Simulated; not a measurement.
# C3H4BFO: results and run times by method

C3H4BFO (SMILES BC(F)OC#C) has 10 atoms, and is taken here as neutral and with spin multiplicity 1. A run at the CCSD(T)/def2-TZVPP level (242 basis functions) took 2.7 min, on 4 threads of an Arm Neoverse V1. Every run below took under five minutes.

Neighbour distances include: C–F 1.37 Å, C–O 1.30 to 1.43 Å, C–C 1.20 Å, B–C 1.59 Å. Single points, computed with an electronic-structure code. Each one ran with 4 threads of an Arm Neoverse V1.

| Method | Basis | Energy (hartree) | Correlation energy (hartree) | HOMO–LUMO gap (eV) | Dipole (D) | Wall time | Notes |
| --- | --- | --- | --- | --- | --- | --- | --- |
| PBE-D4 | def2-TZVPP (242 functions) | −316.26745 | – | 2.84 | 1.58 | 2.3 s | also forces |
| r²SCAN-D4 | def2-TZVPP (242 functions) | −316.46243 | – | 3.41 | 1.71 | 4.3 s | also forces |
| B3LYP-D4 | def2-TZVPP (242 functions) | −316.65153 | – | 4.65 | 1.78 | 3.9 s | also forces |
| PBE0-D4 | def2-TZVPP (242 functions) | −316.27822 | – | 5.12 | – | 2.5 s |  |
| ωB97X-V | def2-TZVPP (242 functions) | −316.53121 | – | 9.77 | – | 6.5 s |  |
| B2PLYP | def2-TZVPP (242 functions) | −316.40285 | – | – | – | 5.5 s | 6 frozen orbitals |
| MP2 | def2-QZVPP (462 functions) | −316.04743 | −1.11496 | – | – | 20 s | 6 frozen orbitals |
| CCSD(T) | def2-TZVPP (242 functions) | −316.02638 | −1.10757 | – | – | 2.7 min | 6 frozen orbitals |

On like hardware and at like settings, r²SCAN-D4/def2-TZVPP took about 1.9 times as long as PBE-D4/def2-TZVPP, and B3LYP-D4/def2-TZVPP about 1.7 times. No ratio to PBE-D4/def2-TZVPP is drawn for the other higher levels, since the runs differ in settings.

The CCSD(T)/def2-TZVPP run was launched with `dft run in.yaml --threads 4 --pin off --events-out ev --progress --plain --max-ram 10444MiB`.

Times are wall-clock times, each measured once on a host shared with other jobs, which makes it rough. The program was a development build of December 2026, and later builds may differ in speed. Unless noted, its times include a search for a lower state from other starts. Results belong to these settings; their convergence is not shown here.
